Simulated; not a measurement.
# What r²SCAN and PBE0 cost for C5H9ClO2

C5H9ClO2 (SMILES CC(C)(Cl)CC(=O)O) has 17 atoms, and is taken here as neutral and with spin multiplicity 3, which need not be its ground state. A run at the PBE0/def2-SVPD level (245 basis functions) took 16 s, on 4 threads of an Arm Neoverse V1.

Neighbour distances include: C–Cl 1.85 Å, C–O 1.21 to 1.35 Å, C–C 1.51 to 1.53 Å, O–H 0.97 Å. Single point, run with an electronic-structure code. Settings: def2-SVPD (245 functions); unrestricted. PBE0 took 16 s on 4 threads of an Arm Neoverse V1. Result: energy −805.52951 hartree.

Another geometry was used too. Neighbour distances include: C–Cl 1.81 Å, C–O 1.20 to 1.34 Å, C–C 1.51 to 1.53 Å, O–H 0.97 Å. Single point, computed with an electronic-structure code. Settings: def2-SVP (161 functions); unrestricted; no search from other starts. r²SCAN-D4 took 5.7 s on 4 threads of an Arm Neoverse V1. Result: energy −805.82234 hartree.

The PBE0/def2-SVPD run was launched with `dft run input.yaml --threads 4 --pin off --max-ram 7830MiB --events-out events.jsonl --progress --plain --runs-dir runs`.

Times are wall-clock times, each measured once on a shared host, where other jobs can slow it. The times of the program are those of a development build of December 2026. Unless noted, its times include a search for a lower state from other starts. Results belong to these settings; their convergence is not shown here.
